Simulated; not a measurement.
# The cost of calculations on IrO2

IrO2 has 3 atoms, and is taken here with a charge of −1 and with spin multiplicity 5, which need not be its ground state. A run at the CCSD(T)/def2-TZVPPD level (139 basis functions) finished in 49 s, on 4 threads of an Arm Neoverse V1, building on an earlier run. Every run below took under a minute.

Neighbour distances: Ir–O 1.81 Å. Single points, run with an electronic-structure code. Settings: unrestricted; no search from other starts; core potential; started from an earlier run. Hardware for each run: 4 threads of an Arm Neoverse V1.

| Method | Basis | Energy (hartree) | Correlation energy (hartree) | Wall time | Notes |
| --- | --- | --- | --- | --- | --- |
| PBE-D4 | def2-TZVPD (123 functions) | −254.75901 | – | 1.4 s |  |
| revPBE-D4 | def2-TZVPD (123 functions) | −254.90638 | – | 1.6 s |  |
| B97M-V | def2-TZVPD (123 functions) | −254.77398 | – | 5.5 s |  |
| r²SCAN-D4 | def2-TZVPD (123 functions) | −254.83178 | – | 3.3 s |  |
| B3LYP-D4 | def2-TZVPD (123 functions) | −254.87894 | – | 2.1 s |  |
| BHLYP-D4 | def2-TZVPD (123 functions) | −254.58785 | – | 4.5 s |  |
| r²SCANh-D4 | def2-TZVPD (123 functions) | −254.78459 | – | 3.6 s |  |
| MP2 | def2-TZVPD (123 functions) | −254.06146 | −0.86848 | 3.0 s | 2 frozen orbitals |
| RPA@PBE | def2-TZVPD (123 functions) | −254.44888 | −1.34048 | 2.4 s | 2 frozen orbitals |
| CCSD(T) | def2-TZVPPD (139 functions) | −254.26550 | −1.06826 | 49 s | 2 frozen orbitals |

No ratio to PBE-D4/def2-TZVPD is drawn for the higher levels, because of different settings or a start from an earlier run. The highest filled level lies above zero in at least one run, where the extra charge is then held only by the finite basis. ⟨S²⟩ of the unrestricted determinant reaches 6.17, against 6.00 for a pure spin state. The T1 diagnostic reaches 0.089, so coupled cluster is less dependable here than usual.

The CCSD(T)/def2-TZVPPD run was launched with `dft run in.yaml --threads 4 --pin off --events-out ev --progress --plain --max-ram 3916MiB`.

Times are wall-clock times, each measured once on a shared host, where other jobs can slow it. The program was a development build of December 2026, and later builds may differ in speed. Results belong to these settings; their convergence is not shown here.
